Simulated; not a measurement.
# Timings for C4H4GeN2O: r²SCAN, CCSD(T) and more

C4H4GeN2O (SMILES N#Cc1cn[c]([GeH3])o1) has 12 atoms, and is taken here as neutral and with spin multiplicity 1. A run at the CCSD(T)/def2-SVP level (150 basis functions) finished in 2.1 min, on 2 threads of an Intel Xeon at 2.5 GHz (Skylake/Cascade Lake). Every run below took under five minutes.

Neighbour distances include: Ge–C 1.96 Å, C–O 1.37 to 1.38 Å, C–N 1.18 to 1.38 Å, C–C 1.38 to 1.41 Å. Single points, run with an electronic-structure code. Each run used 2 threads of an Intel Xeon at 2.5 GHz (Skylake/Cascade Lake).

| Method | Basis | Energy (hartree) | Correlation energy (hartree) | Wall time | Notes |
| --- | --- | --- | --- | --- | --- |
| MP2 | def2-TZVPP (321 functions) | −2414.49238 | −1.48954 | 44 s | 16 frozen orbitals |
| CCSD(T) | def2-SVP (150 functions) | −2413.66328 | −1.31425 | 2.1 min | 16 frozen orbitals |

No ratio is drawn from the two times, since the runs differ in settings.

Another geometry was used too. Neighbour distances include: Ge–C 1.93 Å, C–O 1.34 to 1.36 Å, C–N 1.15 to 1.35 Å, C–C 1.38 to 1.40 Å. Single point, run with an electronic-structure code. Settings: def2-SVP (150 functions); no search from other starts. r²SCAN-D4 took 6.3 s on 2 threads of an Intel Xeon at 2.5 GHz (Skylake/Cascade Lake). Result: energy −2415.80634 hartree, HOMO–LUMO gap 4.40 eV.

The CCSD(T)/def2-SVP run was launched with `dft run input.yaml --threads 2 --pin off --max-ram 5220MiB --events-out events.jsonl --progress --plain --runs-dir runs`.

Times are wall-clock times, each measured once on a shared host, where other jobs can slow it. The program was a development build of December 2026, and later builds may differ in speed. Unless noted, its times include a search for a lower state from other starts. Results belong to these settings; their convergence is not shown here.
